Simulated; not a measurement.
# Timings for MgZn2: PBE and r²SCAN

The system is a crystal of composition MgZn2. A run at the r²SCAN level (3 atoms, 12×12×12 k mesh) finished in 38 s, on 1 thread of an Intel Xeon at 2.5 GHz (Skylake/Cascade Lake).

Cell: 3 atoms, space group P6/mmm, edges of 4.399, 4.399 and 3.074 Å, angles of 90°, 90° and 120°, 17.17 Å³ per atom. Single points with forces and stress, computed with an electronic-structure code. Settings: a 12×12×12 k mesh; no spin polarisation. Each run used 1 thread of an Intel Xeon at 2.5 GHz (Skylake/Cascade Lake).

| Method | Basis | Gap (eV) | Pressure (GPa) | Wall time | Notes |
| --- | --- | --- | --- | --- | --- |
| PBE | PAW, 420 eV | none | 0.0 | 91 s | also bands on a path, DOS, Bader charges, populations and fields on a grid |
| r²SCAN | PAW, 500 eV | none | −2.5 | 38 s |  |

No cost ratio is given, since the runs differ in settings.

The r²SCAN run was launched with `dft run input.yaml --threads 1 --pin off --max-ram 2560MiB --backend cpu --events-out ev --progress --plain --runs-dir out`.

Times are wall-clock times, each measured once on a shared host, where other jobs can slow it. The times of the program are those of a development build of December 2026. The results hold for the settings shown, and need not be converged.
